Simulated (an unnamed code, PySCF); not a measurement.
# C4H8N2O: results and run times by method

C4H8N2O (SMILES CN(C)C(=O)C=N) has 15 atoms, and is taken here as neutral and with spin multiplicity 1. A run at the r²SCAN-D4/def2-SVP level (138 basis functions) needed 1.6 s in the unnamed code, on 4 threads of an Arm Neoverse V1.

Neighbour distances include: C–O 1.22 Å, C–N 1.26 to 1.45 Å, C–C 1.50 Å, N–H 1.02 Å. Single points, run with the unnamed code. Each run used 4 threads of an Arm Neoverse V1.

| Method | Basis | Energy (hartree) | Wall time | Notes |
| --- | --- | --- | --- | --- |
| r²SCAN-D4 | def2-SVP (138 functions) | −341.50226 | 1.6 s | no search from other starts |
| HF | STO-3G (43 functions) | −335.52558 | 0.18 s |  |

No ratio is drawn from the two times, since the runs differ in settings.

Neighbour distances include: C–O 1.22 Å, C–N 1.26 to 1.45 Å, C–C 1.50 Å, N–H 1.02 Å. NMR calculation, computed with PySCF 2.14.0 (with in-house routines). Settings: pcSseg-1 (159 functions); density fitting; revPBE. Result: mean C shielding 82.5 ppm, mean H shielding 26.52 ppm, HOMO–LUMO gap 3.33 eV.

The r²SCAN-D4/def2-SVP run was launched with `dft run input.yaml --threads 4 --pin off --max-ram 7830MiB --events-out events.jsonl --progress --plain --runs-dir runs`.

Times are wall-clock times, each measured once on a host shared with other jobs, which makes it rough. The times of the unnamed code are those of a development build of December 2026. Unless noted, its times include a search for a lower state from other starts. Results belong to these settings; their convergence is not shown here.
